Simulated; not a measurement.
CHClF at 6 levels of theory: results, times and hardware

CHClF has 4 atoms, and is taken here with a charge of −1 and with spin multiplicity 1. A run at the CCSD(T)/def2-TZVPPD level (145 basis functions) needed 16 s, on 2 threads of an Intel Xeon Platinum 8488C (Sapphire Rapids).

Neighbour distances: C–Cl 1.70 Å, C–F 1.37 Å. No bond of normal length joins CClF and H, which come within 2.26 Å. Single points, run with an electronic-structure code. Settings: def2-TZVPPD (145 functions). Hardware for each run: 2 threads of an Intel Xeon Platinum 8488C (Sapphire Rapids).

Method     Energy (hartree)  Correlation energy (hartree)  HOMO–LUMO gap (eV)  Wall time  Notes
PBE-D4     −598.35654        –                             –                   1.5 s
r²SCAN-D4  −598.57837        –                             –                   2.5 s
B3LYP-D4   −598.69412        –                             –                   1.4 s
PBE0-D4    −598.37185        –                             2.43                1.4 s
ωB97M-V    −598.59638        –                             –                   3.5 s
CCSD(T)    −597.94330        −0.69199                      –                   16 s       7 frozen orbitals

At the same numerical settings on the same kind of machine, r²SCAN-D4 took about 1.7 times as long as PBE-D4, ωB97M-V about 2.4 times and CCSD(T) about 11 times. The highest filled level lies above zero in at least one run, where the extra charge is then held only by the finite basis. The T1 diagnostic reaches 0.056, so coupled cluster is less dependable here than usual.

The CCSD(T) run was launched with:
    dft run in.yaml --threads 2 --pin off --events-out ev --progress --plain --max-ram 4352MiB

Times are wall-clock times, each measured once on a shared host, where other jobs can slow it. The times of the program are those of a development build of December 2026. Unless noted, its times include a search for a lower state from other starts. The results hold for the settings shown, and need not be converged.
